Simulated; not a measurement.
# What CAM-B3LYP and B2GP-PLYP cost for CH6Al2O

CH6Al2O has 10 atoms, and is taken here with a charge of −1 and with spin multiplicity 2. A run at the B2GP-PLYP/6-31++G** level (116 basis functions) needed 11 s, on 2 threads of an AMD EPYC 7B13 (Zen 3). Every run below took under a minute.

Neighbour distances include: Al–O 1.75 to 1.85 Å, Al–C 1.98 to 2.25 Å, C–O 1.52 Å, Al–H 1.57 to 1.58 Å. Single point with forces, computed with an electronic-structure code. Settings: 6-31++G** (116 functions); unrestricted. B2GP-PLYP (12 frozen orbitals) took 11 s on 2 threads of an AMD EPYC 7B13 (Zen 3). Result: energy −601.29486 hartree.

Another geometry was used too. Neighbour distances include: Al–O 1.72 to 1.88 Å, Al–C 2.00 to 2.23 Å, C–O 1.51 Å, Al–H 1.49 to 1.60 Å. The geometry need not be a minimum. Single point with forces, run with an electronic-structure code. Settings: def2-SVPD (139 functions); unrestricted. CAM-B3LYP took 31 s on 2 threads of an AMD EPYC 7B13 (Zen 3). Result: energy −601.50324 hartree.

The B2GP-PLYP/6-31++G** run was launched with `dft run in.yaml --threads 2 --pin off --events-out ev --progress --plain --max-ram 4352MiB`.

Each time is the wall time of a single run on a shared host, where other jobs can slow it. The times of the program are those of a development build of December 2026. Unless noted, its times include a search for a lower state from other starts. The results hold for the settings shown, and need not be converged.
